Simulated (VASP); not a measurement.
# What PBEsol and r²SCAN cost for HO

The system is a crystal of composition HO. A relaxation of cell and atoms at the r²SCAN level (2 atoms, 9×9×9 k mesh) needed 2.3 min in VASP, with 1 MPI rank on an AMD EPYC (Zen 3). Every run below took under five minutes.

Starting cell: 2 atoms, space group Fm-3m, edges of 2.514 Å, angles of 60°, 5.62 Å³ per atom. Relaxations of cell and atoms, run with VASP 6.6.1. Settings: a 9×9×9 k mesh; no spin polarisation. Each run used 1 MPI rank on an AMD EPYC (Zen 3).
- PBEsol (plane waves to 600 eV with PAW (H, O); symmetry off): 82 s; relaxed volume 4.79 Å³/atom, no gap
- r²SCAN (plane waves to 660 eV with PAW (H, O)): 2.3 min; relaxed volume 4.88 Å³/atom, no gap

No cost ratio is given, since the runs differ in settings. The time of r²SCAN includes a first relaxation with PBE, which took 16 s.

Each step of the r²SCAN run was launched with `mpirun -np 1 vasp_std > vasp.out`.

Times are wall-clock times, each measured once on a host shared with other jobs, which makes it rough. The results hold for the settings shown, and need not be converged.
